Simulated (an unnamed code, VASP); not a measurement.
# Timings for MnCdO3: PBE and more

The system is a crystal of composition MnCdO3.

Cell: 5 atoms, space group Pm-3m, edges of 3.813 Å, angles of 90°, 11.09 Å³ per atom. Single points with forces and stress, computed with the unnamed code. Hardware for each run: 1 thread of an Arm Neoverse V2.
- PBE (plane waves to 420 eV with PAW; 10×10×10 mesh; no spin polarisation; also fields on a grid): 5.5 s; no gap, pressure −10.7 GPa
- PBEsol (plane waves to 420 eV with PAW; 4×4×4 mesh; spin-polarised; also populations): 8.9 s; no gap, pressure −13.1 GPa, net moment 3.03 μB
- r²SCAN (plane waves to 500 eV with PAW; 10×10×10 mesh; no spin polarisation; also fields on a grid): 15 s; no gap, pressure −17.4 GPa

No ratio to PBE is drawn for r²SCAN, since the runs differ in settings.

Another cell: 5 atoms, space group Pm-3m, edges of 3.721 Å, angles of 90°, 10.30 Å³ per atom. Single point with populations, run with VASP 6.6.1. Settings: plane waves to 520 eV with PAW (Cd, Mn_pv, O); a 3×3×3 k mesh; spin-polarised; PBE0 (PRECFOCK = Fast) with 1 MPI rank on an Intel Xeon Platinum 8259CL (Cascade Lake). Result: no gap, pressure 55.7 GPa, net moment 5.06 μB.

Each step of the PBE0 run was launched with `mpirun -np 1 vasp_std > vasp.out`.

Each time is the wall time of a single run on a shared host, where other jobs can slow it. The unnamed code was a development build of December 2026, and later builds may differ in speed. The 3×3×3 mesh is coarse, and a denser one would cost more. The results hold for the settings shown, and need not be converged.
